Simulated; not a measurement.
# What PBE and B2PLYP cost for Co2Si4

Co2Si4 has 6 atoms, and is taken here as neutral and with spin multiplicity 1. A run at the B2PLYP/def2-TZVP level (238 basis functions) finished in 85 s, on 4 threads of an Arm Neoverse V1, building on an earlier run. Every run below took under five minutes.

Neighbour distances: Co–Si 2.11 to 2.16 Å, Si–Si 2.40 to 2.43 Å. Single points, computed with an electronic-structure code. Settings: def2-TZVP (238 functions); no search from other starts; started from an earlier run. Hardware for each run: 4 threads of an Arm Neoverse V1.

| Method | Energy (hartree) | HOMO–LUMO gap (eV) | Dipole (D) | Wall time | Notes |
| --- | --- | --- | --- | --- | --- |
| PBE-D4 | −3922.58837 | – | 0.85 | 6.5 s | also forces |
| r²SCAN-D4 | −3923.41981 | 0.19 | – | 13 s |  |
| LC-ωPBE | −3922.62224 | 6.03 | – | 23 s |  |
| PBE0-D4 | −3922.51990 | 1.92 | – | 19 s |  |
| B2PLYP | −3922.72456 | – | – | 85 s | 30 frozen orbitals |

No ratio to PBE-D4 is drawn for the higher levels, since the runs differ in settings.

The B2PLYP run was launched with `dft run in.yaml --threads 4 --pin off --events-out ev --progress --plain --max-ram 4787MiB`.

Each time is the wall time of a single run on a host shared with other jobs, which makes it rough. The program was a development build of December 2026, and later builds may differ in speed. The results hold for the settings shown, and need not be converged.
